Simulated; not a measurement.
# What PBE and CCSD(T) cost for Si4O3

Si4O3 has 7 atoms, and is taken here as neutral and with spin multiplicity 1. A run at the CCSD(T)/def2-TZVP level (241 basis functions) took 76 s, on 4 threads of an Intel Xeon Platinum 8488C (Sapphire Rapids), building on an earlier run.

Neighbour distances: Si–Si 2.43 to 2.54 Å, Si–O 1.68 to 2.10 Å. Single points, computed with an electronic-structure code. Settings: def2-TZVP (241 functions); no search from other starts; started from an earlier run. Hardware for each run: 4 threads of an Intel Xeon Platinum 8488C (Sapphire Rapids).

| Method | Energy (hartree) | Correlation energy (hartree) | HOMO–LUMO gap (eV) | Dipole (D) | Wall time | Notes |
| --- | --- | --- | --- | --- | --- | --- |
| PBE-D4 | −1383.12440 | – | 1.31 | 2.21 | 2.0 s | also forces |
| r²SCAN-D4 | −1383.70183 | – | 1.53 | – | 3.0 s |  |
| B3LYP-D4 | −1384.00872 | – | 2.60 | – | 2.9 s |  |
| HSE06-D4 | −1383.16325 | – | 2.19 | – | 3.0 s |  |
| PBE0-D4 | −1383.19788 | – | 2.95 | – | 3.4 s |  |
| RPA@PBE | −1382.19366 | −1.73482 | – | – | 4.1 s | 23 frozen orbitals |
| CCSD(T) | −1381.74338 | −1.17871 | – | – | 76 s | 23 frozen orbitals |

No ratio to PBE-D4 is drawn for the higher levels, since the runs differ in settings.

The CCSD(T) run was launched with `dft run in.yaml --threads 4 --pin off --events-out ev --progress --plain --max-ram 4787MiB`.

Times are wall-clock times, each measured once on a host shared with other jobs, which makes it rough. The program was a development build of December 2026, and later builds may differ in speed. Results belong to these settings; their convergence is not shown here.
